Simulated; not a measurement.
NaH2S2O4 at 2 levels of theory: results, times and hardware

The system is a crystal of composition NaH2S2O4. A run at the r²SCAN level (18 atoms, 5×5×6 k mesh) needed 4.1 min, on 1 thread of an Arm Neoverse V1. Every run below took under five minutes.

Cell: 18 atoms, space group C2, edges of 8.211, 8.211 and 5.472 Å, angles of 104.2°, 104.2° and 46.5°, 14.34 Å³ per atom. Single points with forces, stress, populations and field gradients, computed with an electronic-structure code. Settings: a 5×5×6 k mesh; no spin polarisation. Each one ran with 1 thread of an Arm Neoverse V1.

Method  Basis        Gap (eV)  Pressure (GPa)  Largest force (eV/Å)  Wall time
PBE     PAW, 420 eV  3.69      0.6             0.333                 2.0 min
r²SCAN  PAW, 500 eV  4.09      −2.7            0.568                 4.1 min

No ratio is drawn from the two times, since the runs differ in settings.

The r²SCAN run was launched with:
    dft run input.yaml --threads 1 --pin off --max-ram 2560MiB --backend cpu --events-out ev --progress --plain --runs-dir out

Each time is the wall time of a single run on a shared host, where other jobs can slow it. The times of the program are those of a development build of December 2026. Gaps are read on the k mesh, which can miss the band edges. The results hold for the settings shown, and need not be converged.
